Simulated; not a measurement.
# Si11AsN16: results and run times by method

The system is a supercell of composition Si11AsN16 with a charge of −1 per cell. A run at the HSE06 level (28 atoms, 1×1×1 shifted k mesh) took 8.8 s, on 8 threads of an Intel Xeon Platinum 8488C (Sapphire Rapids), building on an earlier run. Every run below took under ten seconds.

Cell: 28 atoms, edges of 7.663, 7.663 and 5.852 Å, angles of 90°, 90° and 120°, 10.63 Å³ per atom. Single points with forces, computed with an electronic-structure code. Settings: a 1×1×1 shifted k mesh; no spin polarisation. Hardware for each run: 8 threads of an Intel Xeon Platinum 8488C (Sapphire Rapids).
- PBE (plane waves to 550 eV with PAW (an earlier set)): 2.1 s; gap 2.17 eV, largest force 0.016 eV/Å
- r²SCAN (plane waves to 500 eV with PAW (an earlier set)): 2.7 s; gap 2.44 eV, largest force 0.386 eV/Å
- HSE06 (plane waves to 420 eV with PAW (an earlier set); started from an earlier run; also populations and analysis of states): 8.8 s; gap 3.21 eV, largest force 0.470 eV/Å

No ratio to PBE is drawn for r²SCAN or HSE06, since the runs differ in settings.

The HSE06 run was launched with `dft run input.yaml --threads 8 --pin off --max-ram 19783MiB --backend cpu --events-out ev --progress --plain --runs-dir out`.

Times are wall-clock times, each measured once on a shared host, where other jobs can slow it. The times of the program are those of a development build of December 2026. Gaps lie between the cell's highest filled and lowest empty level on the k mesh. The 1×1×1 mesh is coarse, and a denser one would cost more. The results hold for the settings shown, and need not be converged.
